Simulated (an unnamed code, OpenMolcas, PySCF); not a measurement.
# SnHF3 at 14 levels of theory: results, times and hardware

SnHF3 has 5 atoms, and is taken here as neutral and with spin multiplicity 1. A run at the CCSD(T)/def2-TZVPP level (157 basis functions) took 43 s in the unnamed code, on 4 threads of an Arm Neoverse V1, building on an earlier run.

Neighbour distances: Sn–F 1.89 Å, Sn–H 1.68 Å. Single points, computed with the unnamed code. Settings: no search from other starts; core potential; started from an earlier run. Each one ran with 4 threads of an Arm Neoverse V1.

| Method | Basis | Energy (hartree) | Correlation energy (hartree) | HOMO–LUMO gap (eV) | Wall time | Notes |
| --- | --- | --- | --- | --- | --- | --- |
| LDA | def2-TZVP (149 functions) | −512.41043 | – | 6.01 | 0.65 s |  |
| PBE-D4 | def2-TZVP (149 functions) | −514.37386 | – | 6.13 | 1.0 s |  |
| r²SCAN-D4 | def2-TZVP (149 functions) | −514.61754 | – | 6.87 | 2.1 s |  |
| B3LYP-D4 | def2-TZVP (149 functions) | −514.73297 | – | 8.27 | 1.3 s |  |
| PBE0-D4 | def2-TZVP (149 functions) | −514.37525 | – | 8.90 | 1.4 s |  |
| ωB97M-V | def2-TZVP (149 functions) | −514.53670 | – | 13.32 | 4.3 s |  |
| MP2 | def2-TZVP (149 functions) | −513.54118 | −1.06798 | – | 1.2 s | 7 frozen orbitals |
| RPA@PBE | def2-TZVP (149 functions) | −513.95994 | −1.55906 | – | 2.5 s | 7 frozen orbitals |
| CCSD(T) | def2-TZVPP (157 functions) | −513.56948 | −1.09596 | – | 43 s | 7 frozen orbitals |

No ratio to PBE-D4/def2-TZVP is drawn for the higher levels, because of different settings or a start from an earlier run.

Neighbour distances: Sn–F 1.89 Å, Sn–H 1.68 Å. Single points, computed with PySCF 2.14.0. Settings: def2-TZVPP (157 functions); density fitting; core potential. Each run used 2 threads of an Intel Xeon 6975P-C (Granite Rapids).

| Method | Energy (hartree) | Correlation energy (hartree) | HOMO–LUMO gap (eV) | Dipole (D) | Notes |
| --- | --- | --- | --- | --- | --- |
| PBE-D4 | −514.37416 | – | 6.14 | 3.14 |  |
| r²SCAN-D4 | −514.61792 | – | 6.88 | 3.26 |  |
| ωB97M-V | −514.53702 | – | 13.33 | 3.36 |  |
| PBE-QIDH | −514.14455 | – | – | – | 7 frozen orbitals |
| MP2 | −513.54474 | −1.07136 | – | – | 7 frozen orbitals |
| CCSD(T) | −513.56946 | −1.09607 | – | – | 7 frozen orbitals |

MP2 gives 98 % of the correlation energy of CCSD(T).

Neighbour distances: Sn–F 1.89 Å, Sn–H 1.68 Å. Single points, run with OpenMolcas 26.06. Settings: def2-SVP (73 functions); core potential. Hardware for each run: 1 thread of an Arm Neoverse V2.

| Method | Energy (hartree) | Correlation energy (hartree) | HOMO–LUMO gap (eV) | Dipole (D) | Notes |
| --- | --- | --- | --- | --- | --- |
| BP86 | −514.35989 | – | 6.09 | 3.03 | also forces |
| HF | −512.06298 | – | 16.97 | 3.80 | also forces |
| PBE0 | −513.96640 | – | 8.92 | 3.33 | also forces |
| CCSD | −512.74546 | −0.68248 | – | – | 7 frozen orbitals |

With matching settings and hardware, PBE0 took about as long as BP86. No ratio to BP86 is drawn for CCSD, since the runs differ in settings.

The CCSD(T)/def2-TZVPP (unnamed code) run was launched with `dft run in.yaml --threads 4 --pin off --events-out ev --progress --plain --max-ram 3916MiB`.

Each time is the wall time of a single run on a host shared with other jobs, which makes it rough. The unnamed code was a development build of December 2026, and later builds may differ in speed. The results hold for the settings shown, and need not be converged.
